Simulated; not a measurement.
# What HF and r²SCAN cost for CH6BNaOSi

CH6BNaOSi has 11 atoms, and is taken here as neutral and with spin multiplicity 1. A run at the r²SCAN-D4/def2-SVP level (105 basis functions) needed 2.6 s, on 2 threads of an Arm Neoverse V1. Every run below took under ten seconds.

Neighbour distances include: Si–C 1.88 Å, Na–O 1.87 Å, Na–C 3.02 Å, Na–B 2.70 Å. Single points, run with an electronic-structure code. Each run used 2 threads of an Arm Neoverse V1.
- r²SCAN-D4 (def2-SVP, 105 functions; no search from other starts): 2.6 s; energy −593.25061 hartree
- HF (STO-3G, 39 functions): 0.18 s; energy −584.67034 hartree

No ratio is drawn from the two times, since the runs differ in settings.

The r²SCAN-D4/def2-SVP run was launched with `dft run input.yaml --threads 2 --pin off --max-ram 4350MiB --events-out events.jsonl --progress --plain --runs-dir runs`.

Each time is the wall time of a single run on a shared host, where other jobs can slow it. The program was a development build of December 2026, and later builds may differ in speed. Unless noted, its times include a search for a lower state from other starts. The results hold for the settings shown, and need not be converged.
